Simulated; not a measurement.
# What LDA and r²SCAN cost for Co12Si22As

The system is a supercell of composition Co12Si22As. A run at the r²SCAN level (35 atoms, 3×3×2 k mesh) finished in 54 s, on 8 threads of an Intel Xeon Platinum 8375C (Ice Lake). Every run below took under a minute.

Cell: 35 atoms, edges of 7.581, 7.581 and 11.371 Å, angles of 60°, 13.20 Å³ per atom. Single points with forces, computed with an electronic-structure code. Settings: a 3×3×2 k mesh; no spin polarisation. Hardware for each run: 8 threads of an Intel Xeon Platinum 8375C (Ice Lake).
- LDA (plane waves to 420 eV with PAW (an earlier set)): 17 s; no gap, largest force 0.317 eV/Å
- PBEsol (plane waves to 420 eV with PAW (an earlier set)): 22 s; no gap, largest force 0.127 eV/Å
- r²SCAN (plane waves to 500 eV with PAW (an earlier set)): 54 s; no gap, largest force 0.111 eV/Å

No ratio to LDA is drawn for r²SCAN, since the runs differ in settings.

The r²SCAN run was launched with `dft run input.yaml --threads 8 --pin off --max-ram 19783MiB --backend cpu --events-out ev --progress --plain --runs-dir out`.

Times are wall-clock times, each measured once on a host shared with other jobs, which makes it rough. The times of the program are those of a development build of December 2026. The results hold for the settings shown, and need not be converged.
